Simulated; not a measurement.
# The cost of calculations on C3H5FO2

C3H5FO2 (SMILES CC1OC(F)O1) has 11 atoms, and is taken here as neutral and with spin multiplicity 1. A run at the CCSD(T)/def2-TZVPP level (256 basis functions) finished in 6.8 min, on 4 threads of an Arm Neoverse N1. Every run below took under ten minutes.

Neighbour distances: C–F 1.36 Å, C–O 1.39 to 1.43 Å, C–C 1.49 Å, C–H 1.09 to 1.10 Å. Single points, run with an electronic-structure code. Hardware for each run: 4 threads of an Arm Neoverse N1.

| Method | Basis | Energy (hartree) | Correlation energy (hartree) | HOMO–LUMO gap (eV) | Dipole (D) | Wall time | Notes |
| --- | --- | --- | --- | --- | --- | --- | --- |
| LDA | def2-TZVPP (256 functions) | −364.97125 | – | 7.10 | – | 2.0 s |  |
| revPBE-D4 | def2-TZVPP (256 functions) | −367.65640 | – | 7.31 | – | 3.3 s |  |
| B97M-V | def2-TZVPP (256 functions) | −367.66851 | – | 8.15 | – | 14 s |  |
| r²SCAN-D4 | def2-TZVPP (256 functions) | −367.56690 | – | 8.00 | 2.31 | 8.0 s | also forces |
| BHLYP-D4 | def2-TZVPP (256 functions) | −367.56952 | – | 12.00 | – | 4.8 s |  |
| HSE06-D4 | def2-TZVPP (256 functions) | −367.34484 | – | 9.10 | – | 4.9 s |  |
| PBE0-D4 | def2-TZVPP (256 functions) | −367.36241 | – | 9.87 | – | 4.5 s |  |
| B2PLYP | def2-TZVPP (256 functions) | −367.49154 | – | – | – | 9.0 s | 6 frozen orbitals |
| MP2 | def2-QZVPP (492 functions) | −367.12737 | −1.30157 | – | – | 40 s | 6 frozen orbitals |
| RPA@PBE | def2-TZVPP (256 functions) | −367.61747 | −1.88010 | – | – | 9.5 s | 6 frozen orbitals |
| CCSD(T) | def2-TZVPP (256 functions) | −367.08943 | −1.27995 | – | – | 6.8 min | 6 frozen orbitals |

On like hardware and at like settings, B2PLYP/def2-TZVPP took about 4.6 times as long as LDA/def2-TZVPP, RPA@PBE/def2-TZVPP about 4.9 times and CCSD(T)/def2-TZVPP about 210 times. No ratio to LDA/def2-TZVPP is drawn for r²SCAN-D4/def2-TZVPP or MP2/def2-QZVPP, since the runs differ in settings.

The CCSD(T)/def2-TZVPP run was launched with `dft run in.yaml --threads 4 --pin off --events-out ev --progress --plain --max-ram 10444MiB`.

Times are wall-clock times, each measured once on a shared host, where other jobs can slow it. The times of the program are those of a development build of December 2026. Unless noted, its times include a search for a lower state from other starts. Results belong to these settings; their convergence is not shown here.
